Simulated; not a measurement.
# The cost of calculations on GeN2H3

GeN2H3 (SMILES N.[N][Ge]) has 6 atoms, and is taken here as neutral and with spin multiplicity 2. A run at the r²SCAN-D4/def2-SVP level (75 basis functions) took 6.0 s, on 1 thread of an Intel Xeon at 2.5 GHz (Skylake/Cascade Lake). Every run below took under ten seconds.

Neighbour distances: Ge–N 1.63 Å, N–H 1.01 Å. No bond of normal length joins GeN and NH3, which come within 2.72 Å. Single points, computed with an electronic-structure code. Settings: unrestricted. Each one ran with 1 thread of an Intel Xeon at 2.5 GHz (Skylake/Cascade Lake).

| Method | Basis | Energy (hartree) | Wall time | Notes |
| --- | --- | --- | --- | --- |
| r²SCAN-D4 | def2-SVP (75 functions) | −2187.78616 | 6.0 s | no search from other starts |
| HF | STO-3G (31 functions) | −2160.86416 | 4.5 s |  |

No ratio is drawn from the two times, since the runs differ in settings. ⟨S²⟩ of the unrestricted determinant reaches 1.41, against 0.75 for a pure spin state.

The r²SCAN-D4/def2-SVP run was launched with `dft run input.yaml --threads 1 --pin off --max-ram 2610MiB --events-out events.jsonl --progress --plain --runs-dir runs`.

Times are wall-clock times, each measured once on a host shared with other jobs, which makes it rough. The times of the program are those of a development build of December 2026. Unless noted, its times include a search for a lower state from other starts. The results hold for the settings shown, and need not be converged.
